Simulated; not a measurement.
# How long does PBE0 take for In14P14H34?

In14P14H34 has 62 atoms, and is taken here as neutral and with spin multiplicity 1. A run at the PBE0-D4/def2-TZVP level (1422 basis functions) finished in 14 s, on one NVIDIA H100 GPU and 11 threads of an AMD EPYC 7R13 (Zen 3), building on an earlier run. Every run below took under a minute.

Neighbour distances: In–P 2.54 to 2.68 Å, In–H 1.74 to 1.75 Å, P–H 1.43 Å. Single points, run with an electronic-structure code. Settings: def2-TZVP (1422 functions); no search from other starts; density fitting; core potential; started from an earlier run. Each run used one NVIDIA H100 GPU and 11 threads of an AMD EPYC 7R13 (Zen 3).

| Method | Energy (hartree) | HOMO–LUMO gap (eV) | Dipole (D) | Wall time | Notes |
| --- | --- | --- | --- | --- | --- |
| PBE-D4 | −7459.96032 | 3.22 | 3.05 | 12 s | also forces |
| r²SCAN-D4 | −7462.76806 | 3.60 | 3.20 | 14 s | also forces |
| PBE0-D4 | −7460.40583 | 4.82 | – | 14 s |  |

No ratio to PBE-D4 is drawn for r²SCAN-D4 or PBE0-D4, because of different settings or a start from an earlier run.

The PBE0-D4 run was launched with `dft run in.yaml --threads 11 --pin off --events-out ev --progress --plain --max-ram 166912MiB --backend cuda --devices 0, --max-vram 75GiB`.

Times are wall-clock times, each measured once on a host shared with other jobs, which makes it rough. The times of the program are those of a development build of December 2026. The results hold for the settings shown, and need not be converged.
